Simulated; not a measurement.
# How long does r²SCAN take for HfBi?

The system is a crystal of composition HfBi. A run at the r²SCAN level (2 atoms, 10×10×10 k mesh) took 12 s, on 2 threads of an Arm Neoverse N1. Every run below took under a minute.

Cell: 2 atoms, space group Pm-3m, edges of 3.642 Å, angles of 90°, 24.16 Å³ per atom. Single points with forces, stress and populations, computed with an electronic-structure code. Settings: a 10×10×10 k mesh; no spin polarisation. Each run used 2 threads of an Arm Neoverse N1.
- LDA (plane waves to 420 eV with PAW): 4.4 s; no gap, pressure −6.8 GPa
- PBEsol (plane waves to 420 eV with PAW): 4.6 s; no gap, pressure −4.2 GPa
- r²SCAN (plane waves to 500 eV with PAW; also fields on a grid): 12 s; no gap, pressure −1.9 GPa

No ratio to LDA is drawn for r²SCAN, since the runs differ in settings.

The r²SCAN run was launched with `dft run input.yaml --threads 2 --pin off --max-ram 2662MiB --backend cpu --events-out ev --progress --plain --runs-dir out`.

Times are wall-clock times, each measured once on a shared host, where other jobs can slow it. The program was a development build of December 2026, and later builds may differ in speed. Results belong to these settings; their convergence is not shown here.
